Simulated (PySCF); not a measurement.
# The cost of calculations on C6H11N2

C6H11N2 (SMILES CC(C)[n+]1cc[nH]c1) has 19 atoms, and is taken here with a charge of +1 and with spin multiplicity 1. A TDDFT calculation at the HSE06/def2-SVPD level (248 basis functions) needed 63 s in PySCF, on 1 thread of an Intel Xeon Platinum 8488C (Sapphire Rapids).

Neighbour distances: C–N 1.33 to 1.46 Å, C–C 1.36 to 1.53 Å, N–H 1.01 Å, C–H 1.07 to 1.09 Å. TDDFT calculations with polarisability, run with PySCF 2.14.0 (with in-house routines). Settings: def2-SVPD (248 functions); density fitting. Each run used 1 thread of an Intel Xeon Platinum 8488C (Sapphire Rapids).

| Method | Lowest singlet excitation (eV) | HOMO–LUMO gap (eV) | Wall time | Notes |
| --- | --- | --- | --- | --- |
| HSE06 | 6.34 | 6.31 | 63 s | 3 singlets |
| PBE0 | 6.35 | 7.10 | 44 s | 6 singlets and 2 triplets |

No ratio is drawn from the two times, since the runs differ in settings.

Times are wall-clock times, each measured once on a host shared with other jobs, which makes it rough. The results hold for the settings shown, and need not be converged.
